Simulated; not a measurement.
# B31SiAs32: results and run times by method

The system is a supercell of composition B31SiAs32. A run at the HSE06 level (64 atoms, 1×1×1 shifted k mesh) needed 30 s, on one NVIDIA GB200 GPU and 8 threads of an Arm Neoverse V2. Every run below took under a minute.

Cell: 64 atoms, edges of 9.536 Å, angles of 90°, 13.55 Å³ per atom. Single point with forces, populations and analysis of states, run with an electronic-structure code. Settings: plane waves to 420 eV with PAW; a 1×1×1 shifted k mesh; spin-polarised; symmetry off. HSE06 took 30 s on one NVIDIA GB200 GPU and 8 threads of an Arm Neoverse V2. Result: largest force 0.146 eV/Å.

At one k point in this cell, the results of HSE06 may be off.

Starting cell: 64 atoms, edges of 9.536 Å, angles of 90°, 13.55 Å³ per atom. Its atoms' positions may differ from those above. Relaxation of the atoms, computed with an electronic-structure code. Further output: populations. Settings: plane waves to 420 eV with PAW; a 1×1×1 shifted k mesh; spin-polarised; symmetry off. PBEsol took 3.7 s on one NVIDIA GB200 GPU and 8 threads of an Arm Neoverse V2. Result: gap 0.11 eV, net moment 0.99 μB.

The HSE06 run was launched with `dft run in.yaml --threads 8 --pin off --max-ram 118750MiB --runs-dir r --events-out ev --progress --plain --backend cuda --devices 0, --max-vram 170GiB`.

Times are wall-clock times, each measured once on a shared host, where other jobs can slow it. Other jobs may have used the GPU too. The times of the program are those of a development build of December 2026. With spin, its times can include a search for a lower state. Gaps lie between the cell's highest filled and lowest empty level on the k mesh. The results hold for the settings shown, and need not be converged.
